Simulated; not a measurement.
# The cost of calculations on C2H8BMgS

C2H8BMgS has 13 atoms, and is taken here with a charge of +1 and with spin multiplicity 1. A run at the r²SCAN-D4/def2-SVP level (118 basis functions) needed 2.5 s, on 2 threads of an Arm Neoverse V2.

Neighbour distances include: Mg–S 2.55 Å, B–S 1.78 Å, Mg–B 2.37 Å, C–C 1.54 Å. Single points, run with an electronic-structure code. Hardware for each run: 2 threads of an Arm Neoverse V2.

| Method | Basis | Energy (hartree) | Wall time | Notes |
| --- | --- | --- | --- | --- |
| r²SCAN-D4 | def2-SVP (118 functions) | −703.50351 | 2.5 s | no search from other starts |
| HF | STO-3G (41 functions) | −694.02846 | 0.16 s |  |

No ratio is drawn from the two times, since the runs differ in settings.

The r²SCAN-D4/def2-SVP run was launched with `dft run input.yaml --threads 2 --pin off --max-ram 4350MiB --events-out events.jsonl --progress --plain --runs-dir runs`.

Each time is the wall time of a single run on a shared host, where other jobs can slow it. The program was a development build of December 2026, and later builds may differ in speed. Unless noted, its times include a search for a lower state from other starts. The results hold for the settings shown, and need not be converged.
